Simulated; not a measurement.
# The cost of calculations on Mn2PtPd

The system is a crystal of composition Mn2PtPd. A relaxation of cell and atoms at the r²SCAN level (4 atoms, 14×14×14 k mesh) needed 65 s, on 4 threads of an AMD EPYC 9R45 (Zen 5). Every run below took under five minutes.

Starting cell: 4 atoms, space group Fm-3m, edges of 4.401 Å, angles of 60°, 15.07 Å³ per atom. Relaxations of cell and atoms, run with an electronic-structure code. Further output: populations. Settings: a 14×14×14 k mesh; spin-polarised.
- PBE (plane waves to 420 eV with PAW): 2.4 min on 1 thread of an Intel Xeon 6975P-C (Granite Rapids); relaxed volume 14.95 Å³/atom, no gap
- r²SCAN (plane waves to 500 eV with PAW): 65 s on 4 threads of an AMD EPYC 9R45 (Zen 5); relaxed volume 14.97 Å³/atom, no gap

No ratio is drawn from the two times, since the runs differ in hardware and settings.

The r²SCAN run was launched with `dft run input.yaml --threads 4 --pin off --max-ram 8192MiB --backend cpu --events-out ev --progress --plain --runs-dir out`.

Each time is the wall time of a single run on a shared host, where other jobs can slow it. The program was a development build of December 2026, and later builds may differ in speed. With spin, its times can include a search for a lower state. Some runs may not have reached the lowest state. The results hold for the settings shown, and need not be converged.
